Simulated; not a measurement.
Timings for BN2: PBE, CCSDT(Q) and more

BN2 has 3 atoms, and is taken here with a charge of +1 and with spin multiplicity 5, which need not be its ground state. A run at the CCSDT(Q)/cc-pVDZ level (42 basis functions) needed 73 s, on 1 thread of an AMD EPYC.

Neighbour distances: N–N 1.17 Å, B–N 1.31 Å. Single points, computed with an electronic-structure code. Settings: cc-pVDZ (42 functions). Each one ran with 1 thread of an AMD EPYC.

Method           Energy (hartree)  Correlation energy (hartree)  Wall time  Notes
PBE              −133.52576        –                             4.0 s      unrestricted
B97M-V           −133.67431        –                             20 s       unrestricted
r²SCAN           −133.62526        –                             4.8 s      unrestricted; also forces
HF               −133.02439        –                             1.1 s      unrestricted
B3LYP            −133.67720        –                             3.0 s      unrestricted
CAM-B3LYP        −133.60819        –                             3.3 s      unrestricted
ωB97M-V          −133.63459        –                             9.5 s      unrestricted; also forces
B2PLYP           −133.55231        –                             6.0 s      3 frozen orbitals; unrestricted
MP2              −133.29475        −0.27036                      1.9 s      3 frozen orbitals; unrestricted
RPA@PBE          −133.46841        −0.47997                      6.5 s      3 frozen orbitals; unrestricted
SC-NEVPT2(10,8)  −133.28684        –                             9.0 s      frozen core; restricted open-shell
CCSD(T)          −133.32940        −0.30502                      12 s       3 frozen orbitals; unrestricted; also forces
CCSDT(Q)         −133.33197        −0.30758                      73 s       3 frozen orbitals; unrestricted

No ratio to PBE is drawn for the higher levels, because of different settings or searches for a lower state. CCSDT(Q) lies 2.57 millihartree below CCSD(T).

The CCSDT(Q) run was launched with:
    dft run in.yaml --threads 1 --pin off --events-out ev --progress --plain --max-ram 2393MiB

Each time is the wall time of a single run on a host shared with other jobs, which makes it rough. The times of the program are those of a development build of December 2026. Unless noted, its times include a search for a lower state from other starts. The results hold for the settings shown, and need not be converged.
